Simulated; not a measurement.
# C18H8F6N8: results and run times by method

C18H8F6N8 has 40 atoms, and is taken here with a charge of +1 and with spin multiplicity 2. A run at the PBE0-D4/def2-SVP level (488 basis functions) needed 3.6 min, on 8 threads of an Arm Neoverse V1.

Neighbour distances: C–F 1.33 to 1.35 Å, C–N 1.33 to 1.34 Å, C–C 1.40 to 1.52 Å, C–H 1.10 Å. Single points, computed with an electronic-structure code. Settings: def2-SVP (488 functions); unrestricted; no search from other starts; density fitting. Hardware for each run: 8 threads of an Arm Neoverse V1.

| Method | Energy (hartree) | Wall time | Notes |
| --- | --- | --- | --- |
| PBE-D4 | −1724.46988 | 27 s | started from an earlier run |
| CAM-B3LYP-D4 | −1725.58132 | 3.7 min | started from an earlier run |
| PBE0-D4 | −1724.44993 | 3.6 min |  |

No ratio to PBE-D4 is drawn for CAM-B3LYP-D4 or PBE0-D4, because of different settings or a start from an earlier run.

The PBE0-D4 run was launched with `dft run in.yaml --threads 8 --pin off --events-out ev --progress --plain --max-ram 19148MiB`.

Times are wall-clock times, each measured once on a host shared with other jobs, which makes it rough. The times of the program are those of a development build of December 2026. The results hold for the settings shown, and need not be converged.
